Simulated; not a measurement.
# Ga2H2F4 at 2 levels of theory: results, times and hardware

Ga2H2F4 has 8 atoms, and is taken here as neutral and with spin multiplicity 1. A run at the r²SCAN-D4/def2-SVP level (130 basis functions) needed 3.9 s, on 2 threads of an Arm Neoverse V2.

Neighbour distances: Ga–F 1.80 to 1.87 Å, Ga–H 1.48 Å, F–H 0.97 Å. No bond of normal length joins HF, GaHF3 and Ga, which come within 1.61 Å. Single points, computed with an electronic-structure code. Hardware for each run: 2 threads of an Arm Neoverse V2.

| Method | Basis | Energy (hartree) | HOMO–LUMO gap (eV) | Wall time | Notes |
| --- | --- | --- | --- | --- | --- |
| r²SCAN-D4 | def2-SVP (130 functions) | −4249.49044 | 5.85 | 3.9 s | no search from other starts |
| HF | STO-3G (58 functions) | −4195.05296 | – | 4.2 s |  |

No ratio is drawn from the two times, since the runs differ in settings.

The r²SCAN-D4/def2-SVP run was launched with `dft run input.yaml --threads 2 --pin off --max-ram 6090MiB --events-out events.jsonl --progress --plain --runs-dir runs`.

Each time is the wall time of a single run on a host shared with other jobs, which makes it rough. The program was a development build of December 2026, and later builds may differ in speed. Unless noted, its times include a search for a lower state from other starts. The results hold for the settings shown, and need not be converged.
